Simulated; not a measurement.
# GeSi2H4Se: results and run times by method

GeSi2H4Se (SMILES [GeH]#[Se]1=[SiH][SiH2]1) has 8 atoms, and is taken here as neutral and with spin multiplicity 1. A run at the r²SCAN-D4/def2-SVP level (120 basis functions) took 2.5 s, on 2 threads of an Arm Neoverse V2.

Neighbour distances include: Ge–Se 2.38 Å, Si–Se 2.44 to 2.56 Å, Si–Si 2.31 Å, Ge–H 1.67 Å. Single points, computed with an electronic-structure code. Each one ran with 2 threads of an Arm Neoverse V2.

| Method | Basis | Energy (hartree) | Wall time | Notes |
| --- | --- | --- | --- | --- |
| r²SCAN-D4 | def2-SVP (120 functions) | −5059.13107 | 2.5 s | no search from other starts |
| HF | STO-3G (58 functions) | −4998.78749 | 0.36 s |  |

No cost ratio is given, since the runs differ in settings.

The r²SCAN-D4/def2-SVP run was launched with `dft run input.yaml --threads 2 --pin off --max-ram 4350MiB --events-out events.jsonl --progress --plain --runs-dir runs`.

Each time is the wall time of a single run on a shared host, where other jobs can slow it. The program was a development build of December 2026, and later builds may differ in speed. Unless noted, its times include a search for a lower state from other starts. Results belong to these settings; their convergence is not shown here.
